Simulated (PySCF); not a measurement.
# How long does PBE0 take for C5H6F2?

C5H6F2 (SMILES CC1C=C(F)C1F) has 13 atoms, and is taken here as neutral and with spin multiplicity 1. An NMR calculation at the PBE0/pcSseg-1 level (149 basis functions) took 19 s in PySCF, on 1 thread of an Arm Neoverse V1. Every run below took under a minute.

Neighbour distances: C–F 1.33 to 1.37 Å, C–C 1.33 to 1.56 Å, C–H 1.07 to 1.09 Å. NMR calculations, computed with PySCF 2.14.0 (with in-house routines). Settings: density fitting. Each one ran with 1 thread of an Arm Neoverse V1.
- revPBE (def2-SVPD, 194 functions): 38 s; mean C shielding 109.5 ppm, mean H shielding 29.23 ppm, HOMO–LUMO gap 5.30 eV
- PBE0 (pcSseg-1, 149 functions; also field gradients): 19 s; mean C shielding 98.3 ppm, mean H shielding 28.96 ppm, HOMO–LUMO gap 7.62 eV

No cost ratio is given, since the runs differ in settings.

Each time is the wall time of a single run on a host shared with other jobs, which makes it rough. Results belong to these settings; their convergence is not shown here.
